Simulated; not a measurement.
# The cost of calculations on Si2H6SO2

Si2H6SO2 (SMILES [O-][SiH2][SH+][SiH2]O) has 11 atoms, and is taken here as neutral and with spin multiplicity 1. A run at the r²SCAN-D4/def2-SVP level (112 basis functions) took 2.3 s, on 2 threads of an Intel Xeon Platinum 8375C (Ice Lake). Every run below took under ten seconds.

Neighbour distances include: Si–S 2.25 to 2.43 Å, Si–O 1.53 to 1.58 Å, S–H 1.32 Å, Si–H 1.45 to 1.46 Å. Single points, computed with an electronic-structure code. Each run used 2 threads of an Intel Xeon Platinum 8375C (Ice Lake).

| Method | Basis | Energy (hartree) | HOMO–LUMO gap (eV) | Wall time | Notes |
| --- | --- | --- | --- | --- | --- |
| r²SCAN-D4 | def2-SVP (112 functions) | −1130.72978 | 5.57 | 2.3 s | no search from other starts |
| HF | STO-3G (43 functions) | −1115.50112 | – | 0.48 s |  |

No ratio is drawn from the two times, since the runs differ in settings.

The r²SCAN-D4/def2-SVP run was launched with `dft run input.yaml --threads 2 --pin off --max-ram 4350MiB --events-out events.jsonl --progress --plain --runs-dir runs`.

Times are wall-clock times, each measured once on a shared host, where other jobs can slow it. The program was a development build of December 2026, and later builds may differ in speed. Unless noted, its times include a search for a lower state from other starts. The results hold for the settings shown, and need not be converged.
